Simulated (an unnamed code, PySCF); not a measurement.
# C5H5: results and run times by method

C5H5 (SMILES [C]1=CC=CC1) has 10 atoms, and is taken here as neutral and with spin multiplicity 2. A run at the CCSD(T)/def2-SVP level (95 basis functions) took 25 s in the unnamed code, on 2 threads of an Arm Neoverse V1.

Neighbour distances: C–C 1.33 to 1.50 Å, C–H 1.09 to 1.10 Å. Single points, computed with the unnamed code. Settings: unrestricted. Each one ran with 2 threads of an Arm Neoverse V1.

| Method | Basis | Energy (hartree) | Correlation energy (hartree) | Wall time | Notes |
| --- | --- | --- | --- | --- | --- |
| MP2 | def2-TZVPP (225 functions) | −192.94642 | −0.72853 | 12 s | 5 frozen orbitals |
| CCSD(T) | def2-SVP (95 functions) | −192.69629 | −0.68855 | 25 s | 5 frozen orbitals |

No ratio is drawn from the two times, since the runs differ in settings. ⟨S²⟩ of the unrestricted determinant reaches 1.30, against 0.75 for a pure spin state. The T1 diagnostic reaches 0.049, so coupled cluster is less dependable here than usual.

Another geometry was used too. Neighbour distances: C–C 1.34 to 1.51 Å, C–H 1.09 to 1.10 Å. Single points, computed with PySCF 2.14.0 (with in-house routines). Settings: def2-TZVP (185 functions); unrestricted; density fitting. Each one ran with 1 thread of an Arm Neoverse N1.

| Method | Energy (hartree) | Dipole (D) |
| --- | --- | --- |
| r²SCAN-D3(BJ) | −193.36524 | 0.84 |
| M06-2X | −193.38835 | 0.83 |

The CCSD(T)/def2-SVP run was launched with `dft run input.yaml --threads 2 --pin off --max-ram 4350MiB --events-out events.jsonl --progress --plain --runs-dir runs`.

Each time is the wall time of a single run on a host shared with other jobs, which makes it rough. The unnamed code was a development build of December 2026, and later builds may differ in speed. Unless noted, its times include a search for a lower state from other starts. Results belong to these settings; their convergence is not shown here.
